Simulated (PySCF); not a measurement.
# What TPSS and B3LYP cost for BiNH2

BiNH2 has 4 atoms, and is taken here with a charge of +2 and with spin multiplicity 1. A run at the B3LYP level (50 basis functions) took 1.0 s in PySCF, on 2 threads of an Arm Neoverse V1, building on an earlier run. Every run below took under ten seconds.

Neighbour distances: Bi–N 2.05 Å, N–H 1.05 Å. Single points with forces, computed with PySCF 2.14.0. Settings: Bi def2-SVP with ECP60, N def2-SVP, H def2-SVP (50 functions); density fitting; started from an earlier run. Each run used 2 threads of an Arm Neoverse V1.

| Method | Energy (hartree) | HOMO–LUMO gap (eV) | Wall time |
| --- | --- | --- | --- |
| TPSS | −269.67663 | 1.98 | 1.6 s |
| HF | −268.34209 | 9.39 | 0.40 s |
| B3LYP | −269.79687 | 3.22 | 1.0 s |
| ωB97X | −269.74391 | 8.07 | 1.3 s |

No ratio to TPSS is drawn for B3LYP or ωB97X, because of a start from an earlier run.

The B3LYP run was launched with `OMP_NUM_THREADS=2 python run.py`.

Each time is the wall time of a single run on a host shared with other jobs, which makes it rough. The results hold for the settings shown, and need not be converged.
